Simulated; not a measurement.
# Zn16Sn16P33 at 2 levels of theory: results, times and hardware

The system is a supercell of composition Zn16Sn16P33 with a charge of +1 per cell. A run at the HSE06 level (65 atoms, 1×1×1 shifted k mesh) finished in 27 s, on one NVIDIA GB200 GPU and 8 threads of an Arm Neoverse V2.

Cell: 65 atoms, edges of 11.244, 11.244 and 11.281 Å, angles of 90°, 21.94 Å³ per atom. Single point with forces, populations and analysis of states, computed with an electronic-structure code. Settings: plane waves to 420 eV with PAW; a 1×1×1 shifted k mesh; no spin polarisation; symmetry off. HSE06 took 27 s on one NVIDIA GB200 GPU and 8 threads of an Arm Neoverse V2. Result: gap 1.92 eV, largest force 0.411 eV/Å.

Starting cell: 65 atoms, edges of 11.244, 11.244 and 11.281 Å, angles of 90°, 21.94 Å³ per atom. Its atoms' positions may differ from those above. Relaxation of the atoms, computed with an electronic-structure code. Further output: populations. Settings: plane waves to 420 eV with PAW; a 1×1×1 shifted k mesh; no spin polarisation; symmetry off. PBEsol took 18 s on one NVIDIA GB200 GPU and 8 threads of an Arm Neoverse V2. Result: gap 1.22 eV.

The HSE06 run was launched with `dft run in.yaml --threads 8 --pin off --max-ram 118750MiB --runs-dir r --events-out ev --progress --plain --backend cuda --devices 0, --max-vram 170GiB`.

Times are wall-clock times, each measured once on a shared host, where other jobs can slow it. Other jobs may have used the GPU too. The program was a development build of December 2026, and later builds may differ in speed. Gaps lie between the cell's highest filled and lowest empty level on the k mesh. Results belong to these settings; their convergence is not shown here.
